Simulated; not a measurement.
# CaGa4: results and run times by method

The system is a crystal of composition CaGa4. A relaxation of cell and atoms at the r²SCAN level (5 atoms, 12×12×12 k mesh) took 42 s, on 4 threads of an AMD EPYC 7B13 (Zen 3). Every run below took under five minutes.

Starting cell: 5 atoms, space group I4/mmm, edges of 6.132 Å, angles of 138.7°, 138.7° and 59.9°, 19.90 Å³ per atom. Relaxations of cell and atoms, computed with an electronic-structure code. Settings: a 12×12×12 k mesh; no spin polarisation.

| Method | Basis | Relaxed volume (Å³/atom) | Gap (eV) | Wall time | Hardware |
| --- | --- | --- | --- | --- | --- |
| PBE | PAW, 420 eV | 20.74 | none | 85 s | 1 thread, Intel Xeon 6975P-C (Granite Rapids) |
| r²SCAN | PAW, 500 eV | 19.86 | none | 42 s | 4 threads, AMD EPYC 7B13 (Zen 3) |

No cost ratio is given, since the runs differ in hardware and settings.

The r²SCAN run was launched with `dft run input.yaml --threads 4 --pin off --max-ram 8192MiB --backend cpu --events-out ev --progress --plain --runs-dir out`.

Times are wall-clock times, each measured once on a shared host, where other jobs can slow it. The program was a development build of December 2026, and later builds may differ in speed. Results belong to these settings; their convergence is not shown here.
